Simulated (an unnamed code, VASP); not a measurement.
# TiAg2S3 at 2 levels of theory: results, times and hardware

The system is a crystal of composition TiAg2S3. A relaxation of cell and atoms at the r²SCAN+rVV10 level (6 atoms, 8×8×8 k mesh) finished in 2.4 min in the unnamed code, on 2 threads of an AMD EPYC 7R13 (Zen 3).

Starting cell: 6 atoms, space group Immm, edges of 6.769 Å, angles of 150.1°, 136.7° and 53.5°, 17.58 Å³ per atom. Relaxation of cell and atoms, run with the unnamed code. Settings: plane waves to 500 eV with PAW; an 8×8×8 k mesh; no spin polarisation. r²SCAN+rVV10 took 2.4 min on 2 threads of an AMD EPYC 7R13 (Zen 3). Result: relaxed volume 18.16 Å³/atom, no gap.

The cell is the same as at the start above. Single point with forces, stress and fields on a grid, run with VASP 6.6.1. Settings: plane waves to 500 eV with PAW (Ag, S, Ti_sv); a 6×6×6 k mesh; no spin polarisation; PBEsol with 1 MPI rank on an AMD EPYC (Zen 5). Result: no gap, pressure 0.0 GPa, largest force 0.012 eV/Å.

The r²SCAN+rVV10 run was launched with `dft run input.yaml --threads 2 --pin off --max-ram 29491MiB --backend cpu --events-out ev --progress --plain --runs-dir out`.

Each time is the wall time of a single run on a host shared with other jobs, which makes it rough. The unnamed code was a development build of December 2026, and later builds may differ in speed. Results belong to these settings; their convergence is not shown here.
